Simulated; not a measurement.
What PBE and r²SCAN cost for GdAl3

The system is a crystal of composition GdAl3. A relaxation of cell and atoms at the r²SCAN level (8 atoms, 9×9×8 k mesh) needed 14 min, on 1 thread of an Intel Xeon Platinum 8375C (Ice Lake).

Starting cell: 8 atoms, space group P6_3/mmc, edges of 6.347, 6.347 and 4.568 Å, angles of 90°, 90° and 120°, 19.92 Å³ per atom. Relaxations of cell and atoms, run with an electronic-structure code. Further output: populations. Settings: spin-polarised.

Method  Basis        k mesh  Relaxed volume (Å³/atom)  Gap (eV)  Wall time  Hardware
PBE     PAW, 420 eV  6×6×8   20.02                     none      8.4 min    1 thread, Intel Xeon at 2.5 GHz (Skylake/Cascade Lake)
r²SCAN  PAW, 500 eV  9×9×8   19.87                     none      14 min     1 thread, Intel Xeon Platinum 8375C (Ice Lake)

No ratio is drawn from the two times, since the runs differ in hardware and settings.

The r²SCAN run was launched with:
    dft run input.yaml --threads 1 --pin off --max-ram 2560MiB --backend cpu --events-out ev --progress --plain --runs-dir out

Times are wall-clock times, each measured once on a shared host, where other jobs can slow it. The times of the program are those of a development build of December 2026. With spin, its times can include a search for a lower state. Some runs may not have reached the lowest state. Results belong to these settings; their convergence is not shown here.
